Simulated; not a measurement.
# What r²SCAN and CCSD(T) cost for C4H3FS

C4H3FS (SMILES C=CC(F)=C=S) has 9 atoms, and is taken here as neutral and with spin multiplicity 1. A run at the CCSD(T)/def2-SVP level (103 basis functions) took 15 s, on 2 threads of an Intel Xeon at 2.7 GHz.

Neighbour distances: C–S 1.56 Å, C–F 1.35 Å, C–C 1.34 to 1.44 Å, C–H 1.09 to 1.10 Å. Single points, computed with an electronic-structure code. Each one ran with 2 threads of an Intel Xeon at 2.7 GHz.
- MP2 (def2-TZVPP, 239 functions; 10 frozen orbitals): 9.3 s; energy −651.24290 hartree, correlation energy −1.03785 hartree
- CCSD(T) (def2-SVP, 103 functions; 10 frozen orbitals): 15 s; energy −650.66979 hartree, correlation energy −0.90099 hartree

No cost ratio is given, since the runs differ in settings.

Another geometry was used too. Neighbour distances: C–S 1.55 Å, C–F 1.36 Å, C–C 1.32 to 1.45 Å, C–H 1.07 to 1.08 Å. Single point, run with an electronic-structure code. Settings: def2-SVP (103 functions); no search from other starts. r²SCAN-D4 took 1.9 s on 2 threads of an Intel Xeon at 2.7 GHz. Result: energy −651.70211 hartree.

The CCSD(T)/def2-SVP run was launched with `dft run input.yaml --threads 2 --pin off --max-ram 4350MiB --events-out events.jsonl --progress --plain --runs-dir runs`.

Times are wall-clock times, each measured once on a host shared with other jobs, which makes it rough. The times of the program are those of a development build of December 2026. Unless noted, its times include a search for a lower state from other starts. Results belong to these settings; their convergence is not shown here.
